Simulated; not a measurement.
# The cost of calculations on CH2FOTe

CH2FOTe (SMILES OC(F)=[TeH+]) has 6 atoms, and is taken here with a charge of +1 and with spin multiplicity 1. A run at the CCSD(T)/def2-TZVP level (155 basis functions) needed 3.0 min, on 1 thread of an Intel Xeon at 2.5 GHz (Skylake/Cascade Lake). Every run below took under five minutes.

Neighbour distances include: C–Te 2.07 Å, C–F 1.29 Å, C–O 1.28 Å, Te–H 1.67 Å. Single points, run with an electronic-structure code. Settings: core potential. Each run used 1 thread of an Intel Xeon at 2.5 GHz (Skylake/Cascade Lake).

| Method | Basis | Energy (hartree) | Correlation energy (hartree) | HOMO–LUMO gap (eV) | Wall time | Notes |
| --- | --- | --- | --- | --- | --- | --- |
| PBE0 | def2-TZVPD (194 functions) | −481.97149 | – | 5.02 | 18 s | also forces |
| CCSD(T) | def2-TZVP (155 functions) | −481.23067 | −1.10207 | – | 3.0 min | 7 frozen orbitals |

No cost ratio is given, since the runs differ in settings.

Another geometry was used too. Neighbour distances include: C–Te 2.06 Å, C–F 1.30 Å, C–O 1.25 Å, Te–H 1.63 Å. Single point, computed with an electronic-structure code. Settings: def2-SVP (78 functions); no search from other starts; core potential. r²SCAN-D4 took 4.8 s on 1 thread of an Intel Xeon at 2.5 GHz (Skylake/Cascade Lake). Result: energy −481.91420 hartree.

The CCSD(T)/def2-TZVP run was launched with `dft run input.yaml --threads 1 --pin off --max-ram 2610MiB --events-out events.jsonl --progress --plain --runs-dir runs`.

Each time is the wall time of a single run on a shared host, where other jobs can slow it. The program was a development build of December 2026, and later builds may differ in speed. Unless noted, its times include a search for a lower state from other starts. The results hold for the settings shown, and need not be converged.
